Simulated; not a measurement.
# How long does B3LYP take for C2H3Be2N?

C2H3Be2N has 8 atoms, and is taken here as neutral and with spin multiplicity 1. A geometry optimisation at the B3LYP-D4/def2-TZVPP level (173 basis functions) finished in 9.8 s, on 4 threads of an Intel Xeon 6975P-C (Granite Rapids).

Neighbour distances at the start include: C–N 1.30 Å, C–C 1.48 Å, Be–N 1.56 to 1.76 Å, Be–C 1.68 Å. Geometry optimisations, computed with an electronic-structure code.
- PBE-D4 (def2-SVP, 75 functions): 3.4 s on 2 threads of an Arm Neoverse V2; energy −161.81819 hartree, dipole 2.81 D
- r²SCAN-D4 (def2-TZVPP, 173 functions): 9.1 s on 4 threads of an Intel Xeon 6975P-C (Granite Rapids); energy −162.13071 hartree, dipole 2.75 D
- HF (6-31G*, 81 functions): 7.1 s on 2 threads of an Arm Neoverse V2; energy −161.11024 hartree, dipole 1.99 D
- B3LYP-D4 (def2-TZVPP, 173 functions): 9.8 s on 4 threads of an Intel Xeon 6975P-C (Granite Rapids); energy −162.25464 hartree, dipole 2.56 D
- PBE0-D4 (def2-TZVPP, 173 functions): 14 s on 4 threads of an Arm Neoverse V2; energy −162.01922 hartree, dipole 2.62 D

No ratio to PBE-D4/def2-SVP is drawn for r²SCAN-D4/def2-TZVPP, B3LYP-D4/def2-TZVPP or PBE0-D4/def2-TZVPP, since the runs differ in hardware and settings.

The B3LYP-D4/def2-TZVPP run was launched with `dft run input.yaml --threads 4 --pin off --max-ram 10240MiB --backend cpu --events-out ev --progress --plain --runs-dir out`.

Times are wall-clock times, each measured once on a shared host, where other jobs can slow it. The program was a development build of December 2026, and later builds may differ in speed. Unless noted, its times include a search for a lower state from other starts. Results belong to these settings; their convergence is not shown here.
